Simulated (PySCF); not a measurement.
# The cost of calculations on C4N4OW

C4N4OW has 10 atoms, and is taken here with a charge of −1 and with spin multiplicity 2. A run at the TPSSh level (158 basis functions) took 21 s in PySCF, on 4 threads of an Intel Xeon 6975P-C (Granite Rapids), building on an earlier run. Every run below took under a minute.

Neighbour distances: W–O 1.70 Å, W–C 2.12 to 2.13 Å, C–N 1.17 Å. Single points with forces, run with PySCF 2.14.0. Settings: W def2-SVP with ECP60, O def2-SVP, C def2-SVP, N def2-SVP (158 functions); unrestricted; density fitting; started from an earlier run. Hardware for each run: 4 threads of an Intel Xeon 6975P-C (Granite Rapids).

| Method | Energy (hartree) | Wall time |
| --- | --- | --- |
| PBE | −513.09130 | 12 s |
| revPBE | −513.51491 | 12 s |
| TPSSh | −513.55052 | 21 s |

No ratio to PBE is drawn for TPSSh, because of a start from an earlier run.

The TPSSh run was launched with `OMP_NUM_THREADS=4 python run.py`.

Each time is the wall time of a single run on a shared host, where other jobs can slow it. The results hold for the settings shown, and need not be converged.
